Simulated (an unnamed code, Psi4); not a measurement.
Timings for MoH4: PBE, CCSDT(Q) and more

MoH4 has 5 atoms, and is taken here as neutral and with spin multiplicity 3, which need not be its ground state. A run at the CCSDT(Q)/def2-SVP level (51 basis functions) needed 9.6 min in the unnamed code, on 1 thread of an Intel Xeon at 2.5 GHz.

Neighbour distances: Mo–H 1.85 Å. Single points, run with the unnamed code. Settings: def2-SVP (51 functions); core potential. Each one ran with 1 thread of an Intel Xeon at 2.5 GHz.

Method    Energy (hartree)  Correlation energy (hartree)  Wall time  Notes
PBE       −70.41569         –                             61 s       unrestricted
r²SCAN    −70.43498         –                             63 s       unrestricted
HF        −69.67170         –                             44 s       unrestricted
B3LYP     −70.43433         –                             69 s       unrestricted
PBE0      −70.38488         –                             40 s       unrestricted
ωB97M-V   −70.27815         –                             2.2 min    unrestricted
B2PLYP    −70.19195         –                             91 s       4 frozen orbitals; unrestricted
MP2       −69.84744         −0.17574                      19 s       4 frozen orbitals; unrestricted
RPA@PBE   −69.99040         −0.33405                      82 s       4 frozen orbitals; unrestricted
CCSD(T)   −69.86498         −0.22297                      3.5 min    4 frozen orbitals; restricted open-shell
CCSDT(Q)  −69.87015         −0.22815                      9.6 min    4 frozen orbitals; restricted open-shell

No ratio to PBE is drawn for the higher levels, because of different settings or searches for a lower state. ⟨S²⟩ of the unrestricted determinant reaches 2.97, against 2.00 for a pure spin state. CCSDT(Q) lies 5.17 millihartree below CCSD(T). The T1 diagnostic reaches 0.046, so coupled cluster is less dependable here than usual. A busy host probably lengthened the runs of HF and CCSD(T).

Another geometry was used too. Neighbour distances: Mo–H 1.67 Å. Single points, run with Psi4 1.11. Each run used 1 thread of an Intel Xeon 6975P-C (Granite Rapids).

Method  Basis                        Energy (hartree)  Correlation energy (hartree)  Notes
PBE     STO-3G (31 functions)        −3939.49255       –                             unrestricted
PKZB    def2-TZVPPD (124 functions)  −70.43961         –                             unrestricted; core potential
HF      3-21G                        −3958.73346       –                             unrestricted; also forces
CCSD    3-21G                        −3959.03890       −0.14782                      18 frozen orbitals; restricted open-shell

No ratio to PBE/STO-3G is drawn for PKZB/def2-TZVPPD or CCSD/3-21G, since the runs differ in settings. ⟨S²⟩ of the unrestricted determinant reaches 2.31, against 2.00 for a pure spin state. A busy host probably lengthened the runs of HF/3-21G and CCSD/3-21G.

The CCSDT(Q)/def2-SVP run was launched with:
    dft run in.yaml --threads 1 --pin off --events-out ev --progress --plain --max-ram 2393MiB

Each time is the wall time of a single run on a shared host, where other jobs can slow it. The unnamed code was a development build of December 2026, and later builds may differ in speed. Unless noted, its times include a search for a lower state from other starts. Results belong to these settings; their convergence is not shown here.
